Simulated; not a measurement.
# Li3CuS2: results and run times by method

The system is a periodic cell of composition Li3CuS2. A run at the r²SCAN level (24 atoms, 5×4×4 k mesh) finished in 5.2 min, on 1 thread of an Arm Neoverse V1.

Cell: 24 atoms, space group P2_1/c, edges of 7.107, 7.972 and 8.786 Å, angles of 90°, 125.4° and 90°, 16.91 Å³ per atom. Single points with forces, stress, populations and field gradients, computed with an electronic-structure code. Settings: a 5×4×4 k mesh; no spin polarisation. Each one ran with 1 thread of an Arm Neoverse V1.
- PBE (plane waves to 420 eV with PAW; also fields on a grid): 2.8 min; gap 2.25 eV, pressure 0.0 GPa, largest force 0.086 eV/Å
- r²SCAN (plane waves to 500 eV with PAW): 5.2 min; gap 2.55 eV, pressure −0.8 GPa, largest force 0.210 eV/Å

No ratio is drawn from the two times, since the runs differ in settings.

The r²SCAN run was launched with `dft run input.yaml --threads 1 --pin off --max-ram 2560MiB --backend cpu --events-out ev --progress --plain --runs-dir out`.

Each time is the wall time of a single run on a host shared with other jobs, which makes it rough. The times of the program are those of a development build of December 2026. Gaps are read on the k mesh, which can miss the band edges. The results hold for the settings shown, and need not be converged.
